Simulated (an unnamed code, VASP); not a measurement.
How long does r²SCAN take for Li2Sr4Si4N8O?

The system is a periodic cell of composition Li2Sr4Si4N8O. A run at the r²SCAN level (38 atoms, 3×3×5 k mesh) took 2.5 min in the unnamed code, on 1 thread of an Arm Neoverse V2.

Cell: 38 atoms, space group P4/mnc, edges of 9.374, 9.374 and 5.609 Å, angles of 90°, 12.97 Å³ per atom. Single points with forces, stress, populations and field gradients, run with the unnamed code. Settings: a 3×3×5 k mesh; no spin polarisation. Hardware for each run: 1 thread of an Arm Neoverse V2.

Method  Basis        Gap (eV)  Pressure (GPa)  Largest force (eV/Å)  Wall time
PBE     PAW, 420 eV  2.60      0.1             0.087                 78 s
r²SCAN  PAW, 500 eV  2.93      −3.0            0.115                 2.5 min

No cost ratio is given, since the runs differ in settings.

The cell is the same as above. Single point with forces, stress and field gradients, run with VASP 6.6.1. Settings: plane waves to 720 eV with PAW (Li_sv, N, O, Si, Sr_sv); a 3×3×5 k mesh; no spin polarisation. r²SCAN result: gap 2.90 eV, pressure −2.8 GPa, largest force 0.136 eV/Å.

The r²SCAN (unnamed code) run was launched with:
    dft run input.yaml --threads 1 --pin off --max-ram 2560MiB --backend cpu --events-out ev --progress --plain --runs-dir out

Times are wall-clock times, each measured once on a shared host, where other jobs can slow it. The unnamed code was a development build of December 2026, and later builds may differ in speed. Gaps are read on the k mesh, which can miss the band edges. The results hold for the settings shown, and need not be converged.
